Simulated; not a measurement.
# GePNH5 at 2 levels of theory: results, times and hardware

GePNH5 (SMILES N[PH][GeH2]) has 8 atoms, and is taken here as neutral and with spin multiplicity 2. A run at the r²SCAN-D4/def2-SVP level (89 basis functions) finished in 1.6 s, on 2 threads of an Intel Xeon 6975P-C (Granite Rapids). Every run below took under ten seconds.

Neighbour distances include: Ge–P 2.33 Å, P–N 1.71 Å, Ge–H 1.57 to 1.58 Å, P–H 1.40 Å. Single points, run with an electronic-structure code. Settings: unrestricted. Hardware for each run: 2 threads of an Intel Xeon 6975P-C (Granite Rapids).

| Method | Basis | Energy (hartree) | Wall time | Notes |
| --- | --- | --- | --- | --- |
| r²SCAN-D4 | def2-SVP (89 functions) | −2475.59392 | 1.6 s | no search from other starts |
| HF | STO-3G (37 functions) | −2445.25676 | 0.18 s |  |

No ratio is drawn from the two times, since the runs differ in settings.

The r²SCAN-D4/def2-SVP run was launched with `dft run input.yaml --threads 2 --pin off --max-ram 4350MiB --events-out events.jsonl --progress --plain --runs-dir runs`.

Each time is the wall time of a single run on a host shared with other jobs, which makes it rough. The program was a development build of December 2026, and later builds may differ in speed. Unless noted, its times include a search for a lower state from other starts. The results hold for the settings shown, and need not be converged.
